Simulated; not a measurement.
# What PBE and CCSD(T) cost for B2H4

B2H4 has 6 atoms, and is taken here as neutral and with spin multiplicity 1. A run at the CCSD(T)/def2-TZVPP level (118 basis functions) took 1.8 s, on 2 threads of an Arm Neoverse V1.

Neighbour distances: B–B 1.46 Å, B–H 1.18 to 1.35 Å. Single points, run with an electronic-structure code. Settings: def2-TZVPP (118 functions). Each one ran with 2 threads of an Arm Neoverse V1.
- PBE-D4: 0.70 s; energy −51.95408 hartree
- r²SCAN-D4: 1.4 s; energy −52.00876 hartree
- B3LYP-D4: 0.85 s; energy −52.06507 hartree
- PBE0-D4: 0.80 s; energy −51.97048 hartree, HOMO–LUMO gap 7.71 eV
- ωB97M-V: 2.7 s; energy −52.00512 hartree
- CCSD(T) (2 frozen orbitals): 1.8 s; energy −51.89912 hartree, correlation energy −0.27220 hartree

At the same numerical settings on the same kind of machine, ωB97M-V took about 1.9 times as long as r²SCAN-D4, and CCSD(T) about 1.3 times. No ratio to r²SCAN-D4 is drawn for B3LYP-D4 or PBE0-D4, because of a very short run.

The CCSD(T) run was launched with `dft run in.yaml --threads 2 --pin off --events-out ev --progress --plain --max-ram 4352MiB`.

Each time is the wall time of a single run on a shared host, where other jobs can slow it. The times of the program are those of a development build of December 2026. Unless noted, its times include a search for a lower state from other starts. Results belong to these settings; their convergence is not shown here.
